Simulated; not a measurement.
# CH3BOS at 11 levels of theory: results, times and hardware

CH3BOS (SMILES OB1CS1) has 7 atoms, and is taken here as neutral and with spin multiplicity 1. A run at the CCSD(T)/def2-TZVPP level (177 basis functions) needed 36 s, on 2 threads of an Arm Neoverse V1. Every run below took under a minute.

Neighbour distances include: C–S 1.88 Å, B–S 1.75 Å, B–O 1.34 Å, B–C 1.53 Å. Single points, computed with an electronic-structure code. Each one ran with 2 threads of an Arm Neoverse V1.

| Method | Basis | Energy (hartree) | Correlation energy (hartree) | HOMO–LUMO gap (eV) | Dipole (D) | Wall time | Notes |
| --- | --- | --- | --- | --- | --- | --- | --- |
| LDA | def2-TZVPP (177 functions) | −535.74450 | – | 4.94 | – | 1.1 s |  |
| revPBE-D4 | def2-TZVPP (177 functions) | −538.19817 | – | 5.00 | – | 1.8 s |  |
| B97M-V | def2-TZVPP (177 functions) | −538.18761 | – | 5.54 | – | 7.5 s |  |
| r²SCAN-D4 | def2-TZVPP (177 functions) | −538.19361 | – | 5.58 | 2.83 | 4.4 s | also forces |
| HSE06-D4 | def2-TZVPP (177 functions) | −537.98404 | – | 6.31 | – | 2.8 s |  |
| PBE0-D4 | def2-TZVPP (177 functions) | −537.99899 | – | 7.08 | – | 2.5 s |  |
| r²SCANh-D4 | def2-TZVPP (177 functions) | −538.18461 | – | 6.35 | – | 4.5 s |  |
| B2PLYP | def2-TZVPP (177 functions) | −538.05952 | – | – | – | 4.2 s | 8 frozen orbitals |
| MP2 | def2-QZVPP (331 functions) | −537.54918 | −0.72430 | – | – | 14 s | 8 frozen orbitals |
| RPA@PBE | def2-TZVPP (177 functions) | −537.84589 | −1.08102 | – | – | 3.7 s | 8 frozen orbitals |
| CCSD(T) | def2-TZVPP (177 functions) | −537.53809 | −0.73064 | – | – | 36 s | 8 frozen orbitals |

On like hardware and at like settings, B2PLYP/def2-TZVPP took about 3.8 times as long as LDA/def2-TZVPP, RPA@PBE/def2-TZVPP about 3.3 times and CCSD(T)/def2-TZVPP about 32 times. No ratio to LDA/def2-TZVPP is drawn for r²SCAN-D4/def2-TZVPP or MP2/def2-QZVPP, since the runs differ in settings.

The CCSD(T)/def2-TZVPP run was launched with `dft run in.yaml --threads 2 --pin off --events-out ev --progress --plain --max-ram 4352MiB`.

Each time is the wall time of a single run on a host shared with other jobs, which makes it rough. The program was a development build of December 2026, and later builds may differ in speed. Unless noted, its times include a search for a lower state from other starts. The results hold for the settings shown, and need not be converged.
